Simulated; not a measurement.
# Si2H2O2Cl: results and run times by method

Si2H2O2Cl (SMILES O=[Si][SiH](O)Cl) has 7 atoms, and is taken here as neutral and with spin multiplicity 2. A run at the r²SCAN-D4/def2-SVP level (92 basis functions) took 3.6 s, on 2 threads of an Arm Neoverse V2. Every run below took under ten seconds.

Neighbour distances include: Si–Cl 2.06 Å, Si–Si 2.29 Å, Si–O 1.51 to 1.63 Å, Si–H 1.47 Å. Single points, run with an electronic-structure code. Settings: unrestricted. Each one ran with 2 threads of an Arm Neoverse V2.

| Method | Basis | Energy (hartree) | Wall time | Notes |
| --- | --- | --- | --- | --- |
| r²SCAN-D4 | def2-SVP (92 functions) | −1190.28612 | 3.6 s | no search from other starts |
| HF | STO-3G (39 functions) | −1174.63053 | 1.1 s |  |

No ratio is drawn from the two times, since the runs differ in settings.

The r²SCAN-D4/def2-SVP run was launched with `dft run input.yaml --threads 2 --pin off --max-ram 4350MiB --events-out events.jsonl --progress --plain --runs-dir runs`.

Each time is the wall time of a single run on a shared host, where other jobs can slow it. The program was a development build of December 2026, and later builds may differ in speed. Unless noted, its times include a search for a lower state from other starts. Results belong to these settings; their convergence is not shown here.
